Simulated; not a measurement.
# SrGe2As2: results and run times by method

The system is a crystal of composition SrGe2As2. A relaxation of cell and atoms at the r²SCAN level (5 atoms, 12×12×12 k mesh) needed 11 min, on 1 thread of an Arm Neoverse V1.

Starting cell: 5 atoms, space group R-3m, edges of 8.909 Å, angles of 26.1°, 24.15 Å³ per atom. Relaxation of cell and atoms, run with an electronic-structure code. Further output: fields on a grid. Settings: plane waves to 500 eV with PAW; a 12×12×12 k mesh; no spin polarisation. r²SCAN took 11 min on 1 thread of an Arm Neoverse V1. Result: relaxed volume 24.07 Å³/atom, no gap.

Starting cell: 5 atoms, space group R-3m, edges of 8.811 Å, angles of 26.6°, 24.25 Å³ per atom. Relaxation of cell and atoms, run with an electronic-structure code. Settings: plane waves to 420 eV with PAW; a 6×6×6 k mesh; no spin polarisation. PBEsol took 69 s on 1 thread of an AMD EPYC 7R32 (Zen 2). Result: relaxed volume 23.29 Å³/atom, no gap.

The r²SCAN run was launched with `dft run input.yaml --threads 1 --pin off --max-ram 2560MiB --backend cpu --events-out ev --progress --plain --runs-dir out`.

Each time is the wall time of a single run on a shared host, where other jobs can slow it. The times of the program are those of a development build of December 2026. Results belong to these settings; their convergence is not shown here.
